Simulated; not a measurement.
# Timings for Ta2S3: PBE, RPA@PBE and more

Ta2S3 has 5 atoms, and is taken here as neutral and with spin multiplicity 1. A run at the RPA@PBE/def2-TZVP level (191 basis functions) took 13 s, on 4 threads of an Arm Neoverse V1, building on an earlier run.

Neighbour distances: Ta–Ta 2.38 Å, Ta–S 2.33 to 2.68 Å, S–S 2.30 Å. Single points, run with an electronic-structure code. Settings: def2-TZVP (191 functions); no search from other starts; core potential; started from an earlier run. Hardware for each run: 4 threads of an Arm Neoverse V1.
- PBE-D4 (also forces): 3.6 s; energy −1308.29153 hartree, HOMO–LUMO gap 0.56 eV, dipole 1.66 D
- r²SCAN-D4: 7.5 s; energy −1308.68027 hartree, HOMO–LUMO gap 0.69 eV
- BHLYP-D4: 14 s; energy −1308.41628 hartree, HOMO–LUMO gap 3.10 eV
- CAM-B3LYP-D4: 9.0 s; energy −1308.58677 hartree, HOMO–LUMO gap 3.69 eV
- PBE0-D4: 6.0 s; energy −1308.26101 hartree, HOMO–LUMO gap 1.86 eV
- RPA@PBE (15 frozen orbitals): 13 s; energy −1307.11607 hartree, correlation energy −1.85352 hartree

No ratio to PBE-D4 is drawn for the higher levels, since the runs differ in settings.

The RPA@PBE run was launched with `dft run in.yaml --threads 4 --pin off --events-out ev --progress --plain --max-ram 4787MiB`.

Each time is the wall time of a single run on a shared host, where other jobs can slow it. The times of the program are those of a development build of December 2026. Results belong to these settings; their convergence is not shown here.
